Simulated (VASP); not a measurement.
# Timings for ErFe2: PBE, r²SCAN and more

The system is a crystal of composition ErFe2. A run at the r²SCAN level (6 atoms, 4×4×4 k mesh) took 67 min in VASP, with 1 MPI rank on an AMD EPYC (Zen 5).

Cell: 6 atoms, space group Fd-3m, edges of 5.132 Å, angles of 60°, 15.93 Å³ per atom. Single points, computed with VASP 6.6.1. Settings: a 4×4×4 k mesh.

| Method | Basis | Gap (eV) | Pressure (GPa) | Net moment (μB) | Wall time | Hardware | Notes |
| --- | --- | --- | --- | --- | --- | --- | --- |
| PBE+U | PAW (Er, Fe), 600 eV | none | −7.9 | – | 11 min | 1 MPI rank, AMD EPYC 7R13 (Zen 3) | U = 6 eV on Er; no spin polarisation |
| PBEsol+U | PAW (Er, Fe), 600 eV | none | −5.9 | 6.98 | 30 min | 1 MPI rank, Intel Xeon | U = 6 eV on Er; spin-polarised; also populations and fields on a grid |
| r²SCAN | PAW (Er, Fe), 800 eV | none | 2.0 | 13.73 | 67 min | 1 MPI rank, AMD EPYC (Zen 5) | spin-polarised; also populations |

No ratio to PBE+U is drawn for r²SCAN, since the runs differ in hardware and settings. The time of r²SCAN includes a first step with PBE, which took 15 min.

Each step of the r²SCAN run was launched with `mpirun -np 1 vasp_std > vasp.out`.

Times are wall-clock times, each measured once on a shared host, where other jobs can slow it. Some runs may not have reached the lowest state. The results hold for the settings shown, and need not be converged.
